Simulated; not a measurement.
# Si16C15F: results and run times by method

The system is a supercell of composition Si16C15F with a charge of −2 per cell. A run at the HSE06 level (32 atoms, 1×1×1 shifted k mesh) finished in 13 s, on 8 threads of an AMD EPYC 9R45 (Zen 5), building on an earlier run. Every run below took under a minute.

Cell: 32 atoms, edges of 6.188, 6.188 and 10.129 Å, angles of 90°, 90° and 120°, 10.50 Å³ per atom. Single points with forces, computed with an electronic-structure code. Settings: a 1×1×1 shifted k mesh; spin-polarised; total moment held. Each run used 8 threads of an AMD EPYC 9R45 (Zen 5).

| Method | Basis | Gap (eV) | Largest force (eV/Å) | Net moment (μB) | Wall time | Notes |
| --- | --- | --- | --- | --- | --- | --- |
| LDA | PAW (an earlier set), 420 eV | 0.23 | 0.201 | 1.00 | 1.5 s |  |
| PBE | PAW (an earlier set), 550 eV | 0.40 | 0.016 | 1.00 | 2.0 s |  |
| r²SCAN | PAW (an earlier set), 500 eV | 0.68 | 0.442 | 1.00 | 3.3 s |  |
| HSE06 | PAW (an earlier set), 420 eV | 1.06 | 0.407 | 1.00 | 13 s | started from an earlier run; also populations, field gradients and analysis of states |

No ratio to PBE is drawn for r²SCAN or HSE06, since the runs differ in settings. The gap is 0.83 eV wider with HSE06 than with LDA. At one k point in this cell, the results of HSE06 may be off.

The HSE06 run was launched with `dft run input.yaml --threads 8 --pin off --max-ram 18841MiB --backend cpu --events-out ev --progress --plain --runs-dir out`.

Times are wall-clock times, each measured once on a shared host, where other jobs can slow it. The times of the program are those of a development build of December 2026. With spin, its times can include a search for a lower state. Gaps lie between the cell's highest filled and lowest empty level on the k mesh. The 1×1×1 mesh is coarse, and a denser one would cost more. Results belong to these settings; their convergence is not shown here.
